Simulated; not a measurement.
# How long does CCSD(T) take for CH2AlSeSi?

CH2AlSeSi has 6 atoms, and is taken here as neutral and with spin multiplicity 2. A run at the CCSD(T)/def2-SVP level (92 basis functions) needed 13 s, on 2 threads of an Arm Neoverse V2. Every run below took under a minute.

Neighbour distances include: Si–Se 2.30 Å, Al–Se 2.41 Å, Al–Si 2.88 Å, Si–C 1.92 Å. Single points, run with an electronic-structure code. Settings: unrestricted. Each run used 2 threads of an Arm Neoverse V2.
- PBE0 (def2-TZVPD, 198 functions; also forces): 14 s; energy −2972.26200 hartree, dipole 2.15 D
- MP2 (def2-TZVPP, 191 functions; 20 frozen orbitals): 11 s; energy −2970.35190 hartree, correlation energy −0.58107 hartree
- CCSD(T) (def2-SVP, 92 functions; 20 frozen orbitals): 13 s; energy −2969.78392 hartree, correlation energy −0.54043 hartree

No ratio to PBE0/def2-TZVPD is drawn for MP2/def2-TZVPP or CCSD(T)/def2-SVP, since the runs differ in settings. ⟨S²⟩ of the unrestricted determinant reaches 1.01, against 0.75 for a pure spin state.

The CCSD(T)/def2-SVP run was launched with `dft run input.yaml --threads 2 --pin off --max-ram 4350MiB --events-out events.jsonl --progress --plain --runs-dir runs`.

Each time is the wall time of a single run on a shared host, where other jobs can slow it. The times of the program are those of a development build of December 2026. Unless noted, its times include a search for a lower state from other starts. Results belong to these settings; their convergence is not shown here.
